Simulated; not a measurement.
# Timings for C2H8BN: PBE, PBE0 and more

C2H8BN has 12 atoms, and is taken here as neutral and with spin multiplicity 3, which need not be its ground state. A run at the PBE0-D4/def2-TZVP level (172 basis functions) finished in 8.0 s, on 4 threads of an Arm Neoverse V1. Every run below took under ten seconds.

Neighbour distances: B–N 1.40 Å, B–C 1.58 Å, N–H 1.01 Å, C–H 1.10 Å. Single points, run with an electronic-structure code. Settings: def2-TZVP (172 functions); unrestricted; no search from other starts. Hardware for each run: 4 threads of an Arm Neoverse V1.

| Method | Energy (hartree) | Wall time | Notes |
| --- | --- | --- | --- |
| PBE-D4 | −160.29146 | 6.0 s | started from an earlier run |
| r²SCAN-D4 | −160.41245 | 6.5 s | started from an earlier run |
| PBE0-D4 | −160.31065 | 8.0 s |  |

No ratio to PBE-D4 is drawn for r²SCAN-D4 or PBE0-D4, because of different settings or a start from an earlier run.

The PBE0-D4 run was launched with `dft run in.yaml --threads 4 --pin off --events-out ev --progress --plain --max-ram 3916MiB`.

Times are wall-clock times, each measured once on a shared host, where other jobs can slow it. The times of the program are those of a development build of December 2026. Results belong to these settings; their convergence is not shown here.
